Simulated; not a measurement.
What HF and r²SCAN cost for C4H7BSSi

C4H7BSSi (SMILES [SiH3]C1=CBC(S)=C1) has 14 atoms, and is taken here as neutral and with spin multiplicity 1. A run at the r²SCAN-D4/def2-SVP level (141 basis functions) needed 6.0 s, on 2 threads of an AMD EPYC (Zen 3). Every run below took under ten seconds.

Neighbour distances include: C–S 1.75 Å, Si–C 1.88 Å, C–C 1.34 to 1.48 Å, B–C 1.55 to 1.59 Å. Single points, run with an electronic-structure code. Hardware for each run: 2 threads of an AMD EPYC (Zen 3).

Method     Basis                     Energy (hartree)  HOMO–LUMO gap (eV)  Wall time  Notes
r²SCAN-D4  def2-SVP (141 functions)  −868.58857        1.24                6.0 s      no search from other starts
HF         STO-3G (50 functions)     −856.78566        –                   0.86 s

No cost ratio is given, since the runs differ in settings.

The r²SCAN-D4/def2-SVP run was launched with:
    dft run input.yaml --threads 2 --pin off --max-ram 5220MiB --events-out events.jsonl --progress --plain --runs-dir runs

Each time is the wall time of a single run on a shared host, where other jobs can slow it. The program was a development build of December 2026, and later builds may differ in speed. Unless noted, its times include a search for a lower state from other starts. Results belong to these settings; their convergence is not shown here.
